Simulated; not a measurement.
# What PBE and r²SCAN cost for Zr3AlN3

The system is a crystal of composition Zr3AlN3. A run at the r²SCAN level (7 atoms, 10×10×4 k mesh) took 25 s, on 1 thread of an Arm Neoverse V2. Every run below took under a minute.

Cell: 7 atoms, space group P4/mmm, edges of 3.246, 3.246 and 8.476 Å, angles of 90°, 12.76 Å³ per atom. Single points with forces and stress, computed with an electronic-structure code. Settings: no spin polarisation. Hardware for each run: 1 thread of an Arm Neoverse V2.
- PBE (plane waves to 420 eV with PAW; 6×6×4 mesh): 5.1 s; no gap, pressure 0.1 GPa, largest force 0.072 eV/Å
- r²SCAN (plane waves to 500 eV with PAW; 10×10×4 mesh): 25 s; no gap, pressure −1.7 GPa, largest force 0.224 eV/Å

No ratio is drawn from the two times, since the runs differ in settings.

The r²SCAN run was launched with `dft run input.yaml --threads 1 --pin off --max-ram 2560MiB --backend cpu --events-out ev --progress --plain --runs-dir out`.

Times are wall-clock times, each measured once on a shared host, where other jobs can slow it. The program was a development build of December 2026, and later builds may differ in speed. The results hold for the settings shown, and need not be converged.
